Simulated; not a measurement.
How long does CCSD(T) take for AlBH4O?

AlBH4O (SMILES O[BH][AlH2]) has 7 atoms, and is taken here as neutral and with spin multiplicity 1. A run at the CCSD(T)/def2-TZVPP level (160 basis functions) needed 5.5 s, on 2 threads of an AMD EPYC 9R45 (Zen 5). Every run below took under ten seconds.

Neighbour distances include: Al–B 2.15 Å, B–O 1.36 Å, Al–H 1.60 Å, O–H 0.96 Å. Single points, run with an electronic-structure code. Each run used 2 threads of an AMD EPYC 9R45 (Zen 5).

Method      Basis                       Energy (hartree)  Correlation energy (hartree)  HOMO–LUMO gap (eV)  Dipole (D)  Wall time  Notes
LDA         def2-TZVPP (160 functions)  −343.04026        –                             3.33                –           0.40 s
revPBE-D4   def2-TZVPP (160 functions)  −344.87903        –                             3.58                –           0.55 s
B97M-V      def2-TZVPP (160 functions)  −344.88710        –                             3.89                –           1.9 s
r²SCAN-D4   def2-TZVPP (160 functions)  −344.86748        –                             4.06                2.15        1.2 s      also forces
HSE06-D4    def2-TZVPP (160 functions)  −344.70882        –                             4.71                –           0.80 s
PBE0-D4     def2-TZVPP (160 functions)  −344.72073        –                             5.47                –           0.70 s
r²SCANh-D4  def2-TZVPP (160 functions)  −344.86074        –                             4.76                –           1.1 s
B2PLYP      def2-TZVPP (160 functions)  −344.76069        –                             –                   –           1.1 s      7 frozen orbitals
MP2         def2-QZVPP (304 functions)  −344.31447        −0.45269                      –                   –           3.4 s      7 frozen orbitals
RPA@PBE     def2-TZVPP (160 functions)  −344.55057        −0.73720                      –                   –           0.95 s     7 frozen orbitals
CCSD(T)     def2-TZVPP (160 functions)  −344.31785        −0.46819                      –                   –           5.5 s      7 frozen orbitals

With matching settings and hardware, r²SCANh-D4/def2-TZVPP took about 0.54 times as long as B97M-V/def2-TZVPP, B2PLYP/def2-TZVPP about 0.59 times and CCSD(T)/def2-TZVPP about 2.8 times. A ratio under one can come from fewer iterations or a quieter host. No ratio to B97M-V/def2-TZVPP is drawn for the other higher levels, because of different settings or a very short run.

The CCSD(T)/def2-TZVPP run was launched with:
    dft run in.yaml --threads 2 --pin off --events-out ev --progress --plain --max-ram 4352MiB

Each time is the wall time of a single run on a shared host, where other jobs can slow it. The times of the program are those of a development build of December 2026. Unless noted, its times include a search for a lower state from other starts. Results belong to these settings; their convergence is not shown here.
